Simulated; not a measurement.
# What r²SCAN and PBE0 cost for C2H5F3Ge

C2H5F3Ge (SMILES C[CH2][Ge]([F])([F])[F]) has 11 atoms, and is taken here as neutral and with spin multiplicity 3, which need not be its ground state. A run at the PBE0/def2-SVPD level (187 basis functions) needed 39 s, on 2 threads of an AMD EPYC (Zen 3). Every run below took under a minute.

Neighbour distances: Ge–F 1.72 Å, Ge–C 1.92 Å, C–C 1.52 Å, C–H 1.10 Å. Single point, computed with an electronic-structure code. Settings: def2-SVPD (187 functions); unrestricted. PBE0 took 39 s on 2 threads of an AMD EPYC (Zen 3). Result: energy −2454.44082 hartree.

Another geometry was used too. Neighbour distances: Ge–F 1.73 Å, Ge–C 2.00 Å, C–C 1.52 Å, C–H 1.09 Å. Single point, run with an electronic-structure code. Settings: def2-SVP (127 functions); unrestricted; no search from other starts. r²SCAN-D4 took 18 s on 2 threads of an AMD EPYC (Zen 3). Result: energy −2454.89098 hartree.

The PBE0/def2-SVPD run was launched with `dft run input.yaml --threads 2 --pin off --max-ram 4350MiB --events-out events.jsonl --progress --plain --runs-dir runs`.

Each time is the wall time of a single run on a shared host, where other jobs can slow it. The times of the program are those of a development build of December 2026. Unless noted, its times include a search for a lower state from other starts. The results hold for the settings shown, and need not be converged.
